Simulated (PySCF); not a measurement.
# Timings for C7H10BNO4: KT2 and B3LYP

C7H10BNO4 (SMILES CC(=O)Oc1cn(C)cc1B(O)O) has 23 atoms, and is taken here as neutral and with spin multiplicity 1. A run at the B3LYP/def2-SVP level (232 basis functions) needed 25 s in PySCF, on 1 thread of an Intel Xeon at 2.6 GHz. Every run below took under five minutes.

Neighbour distances include: C–O 1.20 to 1.39 Å, C–N 1.35 to 1.44 Å, B–O 1.35 to 1.36 Å, C–C 1.37 to 1.51 Å. Single point, run with PySCF 2.14.0 (with in-house routines). Settings: def2-SVP (232 functions); density fitting. B3LYP took 25 s on 1 thread of an Intel Xeon at 2.6 GHz. Result: energy −652.91491 hartree, HOMO–LUMO gap 5.81 eV, dipole 0.92 D.

The geometry is the same as above. NMR calculation, computed with PySCF 2.14.0 (with in-house routines). Settings: 6-31G* (202 functions); density fitting. KT2 took 74 s on 1 thread of an Intel Xeon at 2.6 GHz. Result: mean C shielding 104.4 ppm, mean H shielding 28.54 ppm, HOMO–LUMO gap 4.15 eV.

Times are wall-clock times, each measured once on a shared host, where other jobs can slow it. Results belong to these settings; their convergence is not shown here.
